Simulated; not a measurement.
# CH3GeNS at 11 levels of theory: results, times and hardware

CH3GeNS (SMILES N#[C][GeH2][SH]) has 7 atoms, and is taken here as neutral and with spin multiplicity 1. A run at the CCSD(T)/def2-TZVPP level (194 basis functions) took 25 s, on 2 threads of an Intel Xeon 6975P-C (Granite Rapids). Every run below took under a minute.

Neighbour distances include: Ge–S 2.21 Å, Ge–C 1.93 Å, C–N 1.15 Å, Ge–H 1.53 Å. Single points, run with an electronic-structure code. Each run used 2 threads of an Intel Xeon 6975P-C (Granite Rapids).

| Method | Basis | Energy (hartree) | Correlation energy (hartree) | HOMO–LUMO gap (eV) | Dipole (D) | Wall time | Notes |
| --- | --- | --- | --- | --- | --- | --- | --- |
| LDA | def2-TZVPP (194 functions) | −2564.56401 | – | 4.70 | – | 0.85 s |  |
| revPBE-D4 | def2-TZVPP (194 functions) | −2569.66981 | – | 4.90 | – | 1.2 s |  |
| B97M-V | def2-TZVPP (194 functions) | −2569.41614 | – | 5.51 | – | 4.2 s |  |
| r²SCAN-D4 | def2-TZVPP (194 functions) | −2569.82265 | – | 5.36 | 3.37 | 2.6 s | also forces |
| BHLYP-D4 | def2-TZVPP (194 functions) | −2569.84178 | – | 9.12 | – | 2.0 s |  |
| HSE06-D4 | def2-TZVPP (194 functions) | −2569.38986 | – | 6.25 | – | 2.2 s |  |
| PBE0-D4 | def2-TZVPP (194 functions) | −2569.40189 | – | 7.03 | – | 1.9 s |  |
| PBE-QIDH | def2-TZVPP (194 functions) | −2568.97201 | – | – | – | 3.5 s | 16 frozen orbitals |
| MP2 | def2-QZVPP (363 functions) | −2568.15549 | −1.06693 | – | – | 13 s | 16 frozen orbitals |
| RPA@PBE | def2-TZVPP (194 functions) | −2568.19292 | −1.22177 | – | – | 2.9 s | 16 frozen orbitals |
| CCSD(T) | def2-TZVPP (194 functions) | −2567.85977 | −0.82790 | – | – | 25 s | 16 frozen orbitals |

With matching settings and hardware, PBE-QIDH/def2-TZVPP took about 2.8 times as long as revPBE-D4/def2-TZVPP, RPA@PBE/def2-TZVPP about 2.3 times and CCSD(T)/def2-TZVPP about 20 times. No ratio to revPBE-D4/def2-TZVPP is drawn for r²SCAN-D4/def2-TZVPP or MP2/def2-QZVPP, since the runs differ in settings.

The CCSD(T)/def2-TZVPP run was launched with `dft run in.yaml --threads 2 --pin off --events-out ev --progress --plain --max-ram 4352MiB`.

Times are wall-clock times, each measured once on a shared host, where other jobs can slow it. The times of the program are those of a development build of December 2026. Unless noted, its times include a search for a lower state from other starts. Results belong to these settings; their convergence is not shown here.
